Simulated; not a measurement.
# GaAlSiAsH: results and run times by method

GaAlSiAsH has 5 atoms, and is taken here as neutral and with spin multiplicity 3, which need not be its ground state. A run at the r²SCAN-D4/def2-SVP level (105 basis functions) needed 5.4 s, on 1 thread of an Intel Xeon 6975P-C (Granite Rapids).

Neighbour distances include: Ga–As 2.87 Å, Si–As 2.65 Å, Al–As 2.34 Å, Ga–Si 2.69 Å. Single points, computed with an electronic-structure code. Settings: unrestricted. Each run used 1 thread of an Intel Xeon 6975P-C (Granite Rapids).

| Method | Basis | Energy (hartree) | Wall time | Notes |
| --- | --- | --- | --- | --- |
| r²SCAN-D4 | def2-SVP (105 functions) | −4692.47162 | 5.4 s | no search from other starts |
| HF | STO-3G (55 functions) | −4635.42297 | 38 s |  |

No cost ratio is given, since the runs differ in settings. ⟨S²⟩ of the unrestricted determinant reaches 3.34, against 2.00 for a pure spin state.

The r²SCAN-D4/def2-SVP run was launched with `dft run input.yaml --threads 1 --pin off --max-ram 2610MiB --events-out events.jsonl --progress --plain --runs-dir runs`.

Times are wall-clock times, each measured once on a host shared with other jobs, which makes it rough. The times of the program are those of a development build of December 2026. Unless noted, its times include a search for a lower state from other starts. The results hold for the settings shown, and need not be converged.
